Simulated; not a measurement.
# Sn4H8: results and run times by method

Sn4H8 has 12 atoms, and is taken here with a charge of −1 and with spin multiplicity 2. A run at the PBE0-D4/def2-TZVPD level (296 basis functions) took 49 s, on 4 threads of an Arm Neoverse V1. Every run below took under a minute.

Neighbour distances: Sn–Sn 2.83 to 2.93 Å, Sn–H 1.74 to 2.00 Å. Single points, computed with an electronic-structure code. Settings: def2-TZVPD (296 functions); unrestricted; no search from other starts; core potential. Hardware for each run: 4 threads of an Arm Neoverse V1.

| Method | Energy (hartree) | Wall time | Notes |
| --- | --- | --- | --- |
| PBE-D4 | −862.03415 | 13 s | started from an earlier run |
| r²SCAN-D4 | −862.36852 | 32 s | started from an earlier run |
| PBE0-D4 | −862.07355 | 49 s |  |

No ratio to PBE-D4 is drawn for r²SCAN-D4 or PBE0-D4, because of different settings or a start from an earlier run. The highest filled level lies above zero in at least one run, where the extra charge is then held only by the finite basis.

The PBE0-D4 run was launched with `dft run in.yaml --threads 4 --pin off --events-out ev --progress --plain --max-ram 4787MiB`.

Each time is the wall time of a single run on a shared host, where other jobs can slow it. The times of the program are those of a development build of December 2026. Results belong to these settings; their convergence is not shown here.
